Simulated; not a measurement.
# Be3TeCl4 at 2 levels of theory: results, times and hardware

The system is a periodic cell of composition Be3TeCl4. A run at the r²SCAN level (8 atoms, 6×4×4 k mesh) needed 65 s, on 1 thread of an AMD EPYC 7R43 (Zen 3).

Cell: 8 atoms, space group P1, edges of 5.568, 6.377 and 6.733 Å, angles of 97.2°, 112.8° and 94.7°, 27.06 Å³ per atom. Single points with forces and stress, run with an electronic-structure code. Settings: no spin polarisation. Each one ran with 1 thread of an AMD EPYC 7R43 (Zen 3).

| Method | Basis | k mesh | Gap (eV) | Pressure (GPa) | Largest force (eV/Å) | Wall time |
| --- | --- | --- | --- | --- | --- | --- |
| PBE | PAW, 420 eV | 4×2×2 | 4.02 | 0.0 | 0.015 | 6.2 s |
| r²SCAN | PAW, 500 eV | 6×4×4 | 4.53 | −0.6 | 0.043 | 65 s |

No cost ratio is given, since the runs differ in settings.

The r²SCAN run was launched with `dft run input.yaml --threads 1 --pin off --max-ram 2560MiB --backend cpu --events-out ev --progress --plain --runs-dir out`.

Each time is the wall time of a single run on a shared host, where other jobs can slow it. The times of the program are those of a development build of December 2026. Gaps are read on the k mesh, which can miss the band edges. The results hold for the settings shown, and need not be converged.
